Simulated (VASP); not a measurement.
# The cost of calculations on MnSe

The system is a crystal of composition MnSe. A relaxation of cell and atoms at the r²SCAN level (2 atoms, 7×7×7 k mesh) took 11 min in VASP, with 1 MPI rank on an Intel Xeon.

Starting cell: 2 atoms, space group Pm-3m, edges of 3.168 Å, angles of 90°, 15.90 Å³ per atom. Relaxation of cell and atoms, run with VASP 6.6.1. Further output: populations. Settings: plane waves to 500 eV with PAW (Mn_pv, Se); an 18×18×18 k mesh; spin-polarised. PBE took 3.9 min with 1 MPI rank on an Intel Xeon. Result: relaxed volume 15.80 Å³/atom, no gap, net moment 3.14 μB.

Starting cell: 2 atoms, space group Pm-3m, edges of 3.350 Å, angles of 90°, 18.80 Å³ per atom. Relaxation of cell and atoms, computed with VASP 6.6.1. Further output: populations. Settings: plane waves to 550 eV with PAW (Mn_pv, Se); a 7×7×7 k mesh; spin-polarised. r²SCAN took 11 min with 1 MPI rank on an Intel Xeon. Result: relaxed volume 13.09 Å³/atom, no gap.

The time of r²SCAN includes a first relaxation with PBE, which took 3.1 min.

Each step of the r²SCAN run was launched with `mpirun -np 1 vasp_std > vasp.out`.

Each time is the wall time of a single run on a shared host, where other jobs can slow it. Some runs may not have reached the lowest state. The results hold for the settings shown, and need not be converged.
